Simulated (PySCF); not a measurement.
Timings for ThN10O2: BLYP, CAM-B3LYP and more

ThN10O2 has 13 atoms, and is taken here as neutral and with spin multiplicity 1. A run at the CAM-B3LYP level (255 basis functions) finished in 56 s in PySCF, on 4 threads of an Arm Neoverse V1, building on an earlier run. Every run below took under five minutes.

Neighbour distances: Th–O 1.93 Å, Th–N 2.80 to 2.89 Å, N–N 1.11 to 1.12 Å. Single points with forces, run with PySCF 2.14.0. Settings: Th Stuttgart RSC 1997 with ECP60, O def2-SVP, N def2-SVP (255 functions); density fitting; started from an earlier run. Each run used 4 threads of an Arm Neoverse V1.

Method     Energy (hartree)  HOMO–LUMO gap (eV)  Dipole (D)  Wall time
BLYP       −1105.21223       0.84                1.62        32 s
TPSS       −1105.31082       0.90                1.68        53 s
CAM-B3LYP  −1105.02280       5.19                2.72        56 s
ωB97X      −1105.13776       7.23                2.79        62 s

No ratio to BLYP is drawn for TPSS, CAM-B3LYP or ωB97X, because of a start from an earlier run.

The CAM-B3LYP run was launched with:
    OMP_NUM_THREADS=4 python run.py

Times are wall-clock times, each measured once on a host shared with other jobs, which makes it rough. The results hold for the settings shown, and need not be converged.
